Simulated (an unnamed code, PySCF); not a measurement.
# Timings for CH3FN2: LDA, CCSD(T) and more

CH3FN2 (SMILES N=C(N)F) has 7 atoms, and is taken here as neutral and with spin multiplicity 1. A run at the CCSD(T)/def2-TZVPP level (166 basis functions) needed 38 s in the unnamed code, on 2 threads of an Arm Neoverse V1. Every run below took under a minute.

Neighbour distances: C–F 1.35 Å, C–N 1.25 to 1.36 Å, N–H 1.00 to 1.01 Å. Single points, run with the unnamed code. Each run used 2 threads of an Arm Neoverse V1.

| Method | Basis | Energy (hartree) | Correlation energy (hartree) | HOMO–LUMO gap (eV) | Dipole (D) | Wall time | Notes |
| --- | --- | --- | --- | --- | --- | --- | --- |
| LDA | def2-TZVPP (166 functions) | −247.49377 | – | 6.17 | – | 0.90 s |  |
| revPBE-D4 | def2-TZVPP (166 functions) | −249.30714 | – | 6.14 | – | 1.5 s |  |
| B97M-V | def2-TZVPP (166 functions) | −249.31399 | – | 6.77 | – | 6.0 s |  |
| r²SCAN-D4 | def2-TZVPP (166 functions) | −249.24759 | – | 6.84 | 2.16 | 3.5 s | also forces |
| BHLYP-D4 | def2-TZVPP (166 functions) | −249.24537 | – | 10.29 | – | 2.2 s |  |
| HSE06-D4 | def2-TZVPP (166 functions) | −249.09411 | – | 7.66 | – | 2.2 s |  |
| PBE0-D4 | def2-TZVPP (166 functions) | −249.10581 | – | 8.44 | – | 1.9 s |  |
| B2PLYP | def2-TZVPP (166 functions) | −249.19822 | – | – | – | 3.5 s | 4 frozen orbitals |
| MP2 | def2-QZVPP (318 functions) | −248.95227 | −0.87999 | – | – | 12 s | 4 frozen orbitals |
| RPA@PBE | def2-TZVPP (166 functions) | −249.27154 | −1.25645 | – | – | 3.5 s | 4 frozen orbitals |
| CCSD(T) | def2-TZVPP (166 functions) | −248.92205 | −0.86092 | – | – | 38 s | 4 frozen orbitals |

On like hardware and at like settings, B2PLYP/def2-TZVPP took about 2.3 times as long as revPBE-D4/def2-TZVPP, RPA@PBE/def2-TZVPP about 2.3 times and CCSD(T)/def2-TZVPP about 25 times. No ratio to revPBE-D4/def2-TZVPP is drawn for r²SCAN-D4/def2-TZVPP or MP2/def2-QZVPP, since the runs differ in settings.

Neighbour distances: C–F 1.35 Å, C–N 1.25 to 1.36 Å, N–H 1.00 to 1.01 Å. Single points, run with PySCF 2.14.0.

| Method | Basis | Energy (hartree) | Correlation energy (hartree) | HOMO–LUMO gap (eV) | Hardware | Notes |
| --- | --- | --- | --- | --- | --- | --- |
| MP2 | cc-pVTZ (162 functions) | −248.86764 | −0.81891 | – | 1 thread, Arm Neoverse V1 | 4 frozen orbitals |
| G₀W₀@BLYP | aug-cc-pVDZ (119 functions) | – | – | 10.03 | 1 thread, Intel Xeon Platinum 8259CL (Cascade Lake) |  |

The GW gap is that between quasiparticle levels.

The geometry is the same as just above. Single point, computed with the unnamed code. Settings: STO-3G (23 functions); density fitting; scalar-relativistic. CCSDTQ (4 frozen orbitals) took 40 s on 1 thread of an Arm Neoverse V1. Result: energy −244.95107 hartree, correlation energy −0.21476 hartree.

The CCSD(T)/def2-TZVPP run was launched with `dft run in.yaml --threads 2 --pin off --events-out ev --progress --plain --max-ram 4352MiB`.

Each time is the wall time of a single run on a host shared with other jobs, which makes it rough. The times of the unnamed code are those of a development build of December 2026. Unless noted, its times include a search for a lower state from other starts. Results belong to these settings; their convergence is not shown here.
